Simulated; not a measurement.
# TaP2: results and run times by method

The system is a crystal of composition TaP2. A run at the r²SCAN level (6 atoms, 10×10×6 k mesh) finished in 48 s, on 1 thread of an Intel Xeon at 2.7 GHz. Every run below took under five minutes.

Cell: 6 atoms, space group Cmc2_1, edges of 5.983, 5.983 and 5.061 Å, angles of 90°, 90° and 147.7°, 16.13 Å³ per atom. Single points with forces and stress, computed with an electronic-structure code. Settings: a 10×10×6 k mesh; no spin polarisation. Hardware for each run: 1 thread of an Intel Xeon at 2.7 GHz.
- PBE (plane waves to 420 eV with PAW; also bands on a path, DOS, Bader charges, populations and fields on a grid): 3.1 min; no gap, pressure 0.0 GPa, largest force 0.003 eV/Å
- r²SCAN (plane waves to 500 eV with PAW): 48 s; no gap, pressure −1.3 GPa, largest force 0.270 eV/Å

No cost ratio is given, since the runs differ in settings.

The r²SCAN run was launched with `dft run input.yaml --threads 1 --pin off --max-ram 2560MiB --backend cpu --events-out ev --progress --plain --runs-dir out`.

Times are wall-clock times, each measured once on a shared host, where other jobs can slow it. The program was a development build of December 2026, and later builds may differ in speed. Results belong to these settings; their convergence is not shown here.
